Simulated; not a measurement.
# What PBE and CCSD(T) cost for GeP

GeP has 2 atoms, and is taken here with a charge of +1 and with spin multiplicity 1. A run at the CCSD(T)/def2-QZVPP level (159 basis functions) needed 41 s, on 1 thread of an Arm Neoverse V1.

Neighbour distances: Ge–P 2.30 Å. Single points, run with an electronic-structure code.

| Method | Basis | Energy (hartree) | Correlation energy (hartree) | Wall time | Hardware | Notes |
| --- | --- | --- | --- | --- | --- | --- |
| PBE | cc-pVDZ (45 functions) | −2417.47911 | – | 8.0 s | 1 thread, Intel Xeon at 2.6 GHz | unrestricted |
| r²SCAN | cc-pVDZ (45 functions) | −2417.90312 | – | 17 s | 1 thread, Intel Xeon at 2.6 GHz | unrestricted |
| HF | cc-pVDZ (45 functions) | −2415.75150 | – | 4.1 s | 1 thread, Intel Xeon at 2.6 GHz | unrestricted |
| B3LYP | cc-pVDZ (45 functions) | −2418.01423 | – | 8.0 s | 1 thread, Intel Xeon at 2.6 GHz | unrestricted |
| PBE0 | cc-pVDZ (45 functions) | −2417.55465 | – | 9.5 s | 1 thread, Intel Xeon at 2.6 GHz | unrestricted |
| ωB97M-V | cc-pVDZ (45 functions) | −2417.81538 | – | 16 s | 1 thread, Intel Xeon at 2.6 GHz | unrestricted |
| B2PLYP | cc-pVDZ (45 functions) | −2417.40588 | – | 9.5 s | 1 thread, Intel Xeon at 2.6 GHz | 19 frozen orbitals; unrestricted |
| MP2 | cc-pVDZ (45 functions) | −2415.90553 | −0.15404 | 7.5 s | 1 thread, Intel Xeon at 2.6 GHz | no frozen orbitals; unrestricted |
| RPA@PBE | cc-pVDZ (45 functions) | −2415.99274 | −0.26877 | 10 s | 1 thread, Intel Xeon at 2.6 GHz | 19 frozen orbitals; unrestricted |
| CCSD(T) | cc-pVDZ (45 functions) | −2415.89519 | −0.18712 | 7.5 s | 1 thread, Intel Xeon at 2.6 GHz | 19 frozen orbitals |
| CCSD(T) | def2-QZVPP (159 functions) | −2416.03152 | −0.23507 | 41 s | 1 thread, Arm Neoverse V1 | 19 frozen orbitals |
| CCSDT(Q) | cc-pVDZ (45 functions) | −2415.86055 | −0.23412 | 18 s | 1 thread, Intel Xeon at 2.6 GHz | 19 frozen orbitals; unrestricted; no search from other starts |

No ratio to PBE/cc-pVDZ is drawn for the higher levels, because of different hardware or settings or searches for a lower state. ⟨S²⟩ of the unrestricted determinant reaches 1.02, against 0.00 for a pure spin state. The T1 diagnostic reaches 0.065, so coupled cluster is less dependable here than usual.

The CCSD(T)/def2-QZVPP run was launched with `dft run in.yaml --threads 1 --pin off --events-out ev --progress --plain --max-ram 2393MiB`.

Each time is the wall time of a single run on a shared host, where other jobs can slow it. The program was a development build of December 2026, and later builds may differ in speed. Unless noted, its times include a search for a lower state from other starts. The results hold for the settings shown, and need not be converged.
